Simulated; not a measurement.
# What LDA and CCSD(T) cost for CH5AlClN

CH5AlClN has 9 atoms, and is taken here as neutral and with spin multiplicity 1. A run at the CCSD(T)/def2-TZVPP level (216 basis functions) finished in 86 s, on 2 threads of an Arm Neoverse V1. Every run below took under five minutes.

Neighbour distances include: Al–Cl 2.70 Å, C–Cl 1.83 Å, Al–N 1.77 Å, Al–C 1.96 Å. Single points, run with an electronic-structure code. Each run used 2 threads of an Arm Neoverse V1.

| Method | Basis | Energy (hartree) | Correlation energy (hartree) | HOMO–LUMO gap (eV) | Dipole (D) | Wall time | Notes |
| --- | --- | --- | --- | --- | --- | --- | --- |
| LDA | def2-TZVPP (216 functions) | −795.21130 | – | 4.77 | – | 1.7 s |  |
| revPBE-D4 | def2-TZVPP (216 functions) | −798.44362 | – | 4.83 | – | 2.8 s |  |
| B97M-V | def2-TZVPP (216 functions) | −798.41072 | – | 5.35 | – | 13 s |  |
| r²SCAN-D4 | def2-TZVPP (216 functions) | −798.48233 | – | 5.41 | 1.96 | 6.5 s | also forces |
| HSE06-D4 | def2-TZVPP (216 functions) | −798.19856 | – | 6.26 | – | 4.2 s |  |
| LC-ωPBE | def2-TZVPP (216 functions) | −798.32811 | – | 11.98 | – | 3.2 s |  |
| PBE0-D4 | def2-TZVPP (216 functions) | −798.21815 | – | 7.04 | – | 3.8 s |  |
| PBE-QIDH | def2-TZVPP (216 functions) | −798.02935 | – | – | – | 6.5 s | 12 frozen orbitals |
| MP2 | def2-QZVPP (404 functions) | −797.48064 | −0.71269 | – | – | 23 s | 12 frozen orbitals |
| RPA@PBE | def2-TZVPP (216 functions) | −797.80493 | −1.10742 | – | – | 6.0 s | 12 frozen orbitals |
| CCSD(T) | def2-TZVPP (216 functions) | −797.47494 | −0.73190 | – | – | 86 s | 12 frozen orbitals |

At the same numerical settings on the same kind of machine, PBE-QIDH/def2-TZVPP took about 3.8 times as long as LDA/def2-TZVPP, RPA@PBE/def2-TZVPP about 3.5 times and CCSD(T)/def2-TZVPP about 50 times. No ratio to LDA/def2-TZVPP is drawn for r²SCAN-D4/def2-TZVPP or MP2/def2-QZVPP, since the runs differ in settings.

Another geometry was used too. Neighbour distances include: Al–Cl 2.71 Å, C–Cl 1.79 Å, Al–N 1.81 Å, Al–C 1.95 Å. The geometry need not be a minimum. Single point, computed with an electronic-structure code. Settings: 6-31G (54 functions). CCSDT (no frozen orbitals) took 3.8 min on 2 threads of an Arm Neoverse V1. Result: energy −796.88426 hartree, correlation energy −0.33431 hartree.

The CCSD(T)/def2-TZVPP run was launched with `dft run in.yaml --threads 2 --pin off --events-out ev --progress --plain --max-ram 4352MiB`.

Times are wall-clock times, each measured once on a host shared with other jobs, which makes it rough. The times of the program are those of a development build of December 2026. Unless noted, its times include a search for a lower state from other starts. Results belong to these settings; their convergence is not shown here.
